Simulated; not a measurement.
# CH3SSe at 6 levels of theory: results, times and hardware

CH3SSe has 6 atoms, and is taken here with a charge of −1 and with spin multiplicity 1. A run at the CCSD(T)/def2-TZVPPD level (196 basis functions) finished in 75 s, on 2 threads of an Arm Neoverse V2. Every run below took under five minutes.

Neighbour distances: Se–S 2.25 Å, C–S 1.69 Å, S–H 1.35 Å, C–H 1.09 Å. Single points, computed with an electronic-structure code. Settings: def2-TZVPPD (196 functions). Each one ran with 2 threads of an Arm Neoverse V2.

| Method | Energy (hartree) | Correlation energy (hartree) | HOMO–LUMO gap (eV) | Wall time | Notes |
| --- | --- | --- | --- | --- | --- |
| PBE-D4 | −2839.10397 | – | – | 2.3 s |  |
| r²SCAN-D4 | −2839.61787 | – | – | 4.7 s |  |
| B3LYP-D4 | −2839.74554 | – | – | 3.6 s |  |
| PBE0-D4 | −2839.21022 | – | 4.10 | 3.1 s |  |
| ωB97M-V | −2839.49221 | – | – | 11 s |  |
| CCSD(T) | −2837.67792 | −0.70565 | – | 75 s | 15 frozen orbitals |

At the same numerical settings on the same kind of machine, r²SCAN-D4 took about 2.0 times as long as PBE-D4, ωB97M-V about 4.5 times and CCSD(T) about 32 times.

The CCSD(T) run was launched with `dft run in.yaml --threads 2 --pin off --events-out ev --progress --plain --max-ram 4352MiB`.

Each time is the wall time of a single run on a shared host, where other jobs can slow it. The times of the program are those of a development build of December 2026. Unless noted, its times include a search for a lower state from other starts. The results hold for the settings shown, and need not be converged.
